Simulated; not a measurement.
# The cost of calculations on ZnGa47O72

The system is a supercell of composition ZnGa47O72. A run at the HSE06 level (120 atoms, 1×1×1 shifted k mesh) took 2.1 min, on one NVIDIA GB200 GPU and 8 threads of an Arm Neoverse V2. Every run below took under five minutes.

Cell: 120 atoms, edges of 12.277, 9.142 and 11.621 Å, angles of 90°, 103.7° and 90°, 10.56 Å³ per atom. Single points with forces, populations and analysis of states, computed with an electronic-structure code. Settings: a 1×1×1 shifted k mesh; spin-polarised; symmetry off. Each one ran with one NVIDIA GB200 GPU and 8 threads of an Arm Neoverse V2.

| Method | Basis | Gap (eV) | Largest force (eV/Å) | Net moment (μB) | Wall time |
| --- | --- | --- | --- | --- | --- |
| r²SCAN | PAW, 500 eV | 0.04 | 0.175 | 1.00 | 11 s |
| HSE06 | PAW, 420 eV | 0.64 | 0.554 | 1.00 | 2.1 min |

No ratio is drawn from the two times, since the runs differ in settings.

The HSE06 run was launched with `dft run in.yaml --threads 8 --pin off --max-ram 118750MiB --runs-dir r --events-out ev --progress --plain --backend cuda --devices 0, --max-vram 170GiB`.

Times are wall-clock times, each measured once on a host shared with other jobs, which makes it rough. Other jobs may have used the GPU too. The times of the program are those of a development build of December 2026. With spin, its times can include a search for a lower state. Gaps lie between the cell's highest filled and lowest empty level on the k mesh. Results belong to these settings; their convergence is not shown here.
